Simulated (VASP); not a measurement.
# How long does r²SCAN take for Sn4AsSe?

The system is a crystal of composition Sn4AsSe. A run at the r²SCAN level (6 atoms, 8×8×4 k mesh) took 8.8 min in VASP, with 1 MPI rank on an Intel Xeon (Emerald Rapids). Every run below took under ten minutes.

Cell: 6 atoms, space group P4mm, edges of 4.251, 4.251 and 9.004 Å, angles of 90°, 27.12 Å³ per atom. Single points with forces and stress, run with VASP 6.6.1. Settings: an 8×8×4 k mesh; no spin polarisation.

| Method | Basis | Gap (eV) | Pressure (GPa) | Largest force (eV/Å) | Wall time | Hardware |
| --- | --- | --- | --- | --- | --- | --- |
| PBE | PAW (As, Se, Sn_d), 520 eV | none | 0.0 | 0.009 | 7.2 min | 1 MPI rank, virtual AMD Turin |
| r²SCAN | PAW (As, Se, Sn_d), 550 eV | none | −1.5 | 0.166 | 8.8 min | 1 MPI rank, Intel Xeon (Emerald Rapids) |

No cost ratio is given, since the runs differ in hardware and settings. The time of r²SCAN includes a first step with PBE, which took 2.4 min. A busy host probably lengthened the run of PBE.

Each step of the r²SCAN run was launched with `mpirun -np 1 vasp_std > vasp.out`.

Times are wall-clock times, each measured once on a shared host, where other jobs can slow it. Results belong to these settings; their convergence is not shown here.
